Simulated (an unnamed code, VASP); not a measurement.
# SnTe at 8 levels of theory: results, times and hardware

The system is a crystal of composition SnTe. A run at the G₀W₀@PBE level (2 atoms, 3×3×3 k mesh) took 20 min in VASP, with 1 MPI rank on an Intel Xeon 6975P-C (Granite Rapids).

Cell: 2 atoms, space group Pm-3m, edges of 3.905 Å, angles of 90°, 29.77 Å³ per atom. Single points, computed with VASP 6.6.1. Settings: no spin polarisation.

| Method | Basis | k mesh | Gap (eV) | Pressure (GPa) | Correlation energy (eV/atom) | Wall time | Hardware | Notes |
| --- | --- | --- | --- | --- | --- | --- | --- | --- |
| PBE | PAW (Sn_d_GW, Te_GW), 500 eV | 3×3×3 | 0.57 | 1.5 | – | 5.5 s | 1 MPI rank, Intel Xeon 6975P-C (Granite Rapids) | also fields on a grid |
| r²SCAN | PAW (Sn_d, Te), 520 eV | 7×7×7 | none | −1.2 | – | 60 s | 1 MPI rank, AMD EPYC 9R45 (Zen 5) |  |
| HF | PAW (Sn_d, Te), 520 eV | 4×4×4 | none | 5.1 | – | 11 min | 1 MPI rank, Intel Xeon Platinum 8488C (Sapphire Rapids) |  |
| HSE06 | PAW (Sn_d, Te), 520 eV | 4×4×4 | none | −0.9 | – | 19 min | 1 MPI rank, AMD EPYC 7R43 (Zen 3) |  |
| PBE0 | PAW (Sn_d, Te), 520 eV | 4×4×4 | none | −1.0 | – | 22 min | 1 MPI rank, Intel Xeon Platinum 8259CL (Cascade Lake) | also fields on a grid |
| RPA@PBE | PAW (Sn_d_GW, Te_GW), 350 eV | 3×3×3 | – | – | −14.007 | 20 min | 1 MPI rank, AMD EPYC 7R43 (Zen 3) | response to 200 eV, extrapolated; PRECFOCK = Fast |
| G₀W₀@HSE06 | PAW (Sn_d_GW, Te_GW), 450 eV | 3×3×3 | 0.91 | – | – | 10 min | 1 MPI rank, Intel Xeon Platinum 8375C (Ice Lake) | 392 bands; screening to 200 eV; PRECFOCK = Fast |
| G₀W₀@PBE | PAW (Sn_d_GW, Te_GW), 500 eV | 3×3×3 | 0.73 | – | – | 20 min | 1 MPI rank, Intel Xeon 6975P-C (Granite Rapids) | 378 bands; screening to 150 eV; low-scaling algorithm; PRECFOCK = Fast |

No ratio to PBE is drawn for the higher levels, since the runs differ in hardware or settings. The 0.91 eV of G₀W₀@HSE06 is a quasiparticle gap; its starting point has 0.99 eV. The times of HF, HSE06 and PBE0 include a first step with PBE, which took 7.4 s, 10 s and 14 s. Of the 20 min for G₀W₀@PBE, the GW step itself took 20 min.

The starting cell is the same as above. Relaxations of cell and atoms, computed with the unnamed code. Settings: no spin polarisation.

| Method | Basis | k mesh | Relaxed volume (Å³/atom) | Gap (eV) | Notes |
| --- | --- | --- | --- | --- | --- |
| PBE | PAW, 420 eV | 7×7×7 | 28.88 | none |  |
| r²SCAN | PAW, 500 eV | 14×14×14 | 29.16 | none | also fields on a grid |
| PBE0 | PAW, 420 eV | 4×4×4 | 29.38 | none |  |

No ratio to PBE is drawn for r²SCAN or PBE0, since the runs differ in hardware and settings.

Each step of the G₀W₀@PBE run was launched with `mpirun -np 1 vasp_std > vasp.out`.

Times are wall-clock times, each measured once on a shared host, where other jobs can slow it. Gaps are read on the k mesh, which can miss the band edges. Results belong to these settings; their convergence is not shown here.
